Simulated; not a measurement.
# How long does CCSD(T) take for C5H4NOP?

C5H4NOP (SMILES O=Cc1ncccp1) has 12 atoms, and is taken here as neutral and with spin multiplicity 1. A run at the CCSD(T)/def2-SVP level (136 basis functions) finished in 23 s, on 4 threads of an Arm Neoverse V1. Every run below took under a minute.

Neighbour distances include: C–P 1.75 to 1.78 Å, C–O 1.22 Å, C–N 1.34 Å, C–C 1.40 to 1.50 Å. Single points, computed with an electronic-structure code. Each run used 4 threads of an Arm Neoverse V1.

| Method | Basis | Energy (hartree) | Correlation energy (hartree) | Wall time | Notes |
| --- | --- | --- | --- | --- | --- |
| MP2 | def2-TZVPP (315 functions) | −663.15688 | −1.34988 | 9.3 s | 12 frozen orbitals |
| CCSD(T) | def2-SVP (136 functions) | −662.51174 | −1.18690 | 23 s | 12 frozen orbitals |

No ratio is drawn from the two times, since the runs differ in settings.

Another geometry was used too. Neighbour distances include: C–P 1.75 to 1.77 Å, C–O 1.21 Å, C–N 1.31 to 1.32 Å, C–C 1.38 to 1.47 Å. Single point, computed with an electronic-structure code. Settings: def2-SVP (136 functions); no search from other starts. r²SCAN-D4 took 2.1 s on 4 threads of an Arm Neoverse V1. Result: energy −663.68634 hartree.

The CCSD(T)/def2-SVP run was launched with `dft run input.yaml --threads 4 --pin off --max-ram 7830MiB --events-out events.jsonl --progress --plain --runs-dir runs`.

Times are wall-clock times, each measured once on a host shared with other jobs, which makes it rough. The times of the program are those of a development build of December 2026. Unless noted, its times include a search for a lower state from other starts. Results belong to these settings; their convergence is not shown here.
